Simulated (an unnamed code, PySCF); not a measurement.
# Si2H3OF3: results and run times by method

Si2H3OF3 has 9 atoms, and is taken here with a charge of +1 and with spin multiplicity 2. A run at the RPA@HF/def2-TZVPD level (273 basis functions) finished in 1.8 min in the unnamed code, on 4 threads of an Arm Neoverse V1.

Neighbour distances: Si–F 1.57 Å, Si–O 1.58 to 1.65 Å, Si–H 1.48 Å. Single points, computed with the unnamed code. Hardware for each run: 4 threads of an Arm Neoverse V1.

| Method | Basis | Energy (hartree) | Correlation energy (hartree) | Wall time | Notes |
| --- | --- | --- | --- | --- | --- |
| PBE0-DH | def2-TZVP (216 functions) | −954.93221 | – | 43 s | 14 frozen orbitals; unrestricted; density fitting |
| RPA@HF | def2-TZVPD (273 functions) | −954.23808 | −1.36566 | 1.8 min | 14 frozen orbitals; restricted open-shell |

No cost ratio is given, since the runs differ in settings.

Another geometry was used too. Neighbour distances: Si–F 1.59 Å, Si–O 1.63 to 1.70 Å, Si–H 1.48 to 1.57 Å. Single points, computed with PySCF 2.14.0 (with in-house routines). Settings: unrestricted; density fitting. Each one ran with 1 thread of an AMD EPYC 7R43 (Zen 3).

| Method | Basis | Energy (hartree) | Notes |
| --- | --- | --- | --- |
| BP86-D3(BJ) | def2-SVP (107 functions) | −954.97742 |  |
| B3LYP-D3(BJ) | ma-def2-SVP (131 functions) | −955.08912 | continuum solvent, N,N-dimethylformamide |

The RPA@HF/def2-TZVPD run was launched with `dft run in.yaml --threads 4 --pin off --events-out ev --progress --plain --max-ram 10444MiB`.

Times are wall-clock times, each measured once on a host shared with other jobs, which makes it rough. The times of the unnamed code are those of a development build of December 2026. Unless noted, its times include a search for a lower state from other starts. Results belong to these settings; their convergence is not shown here.
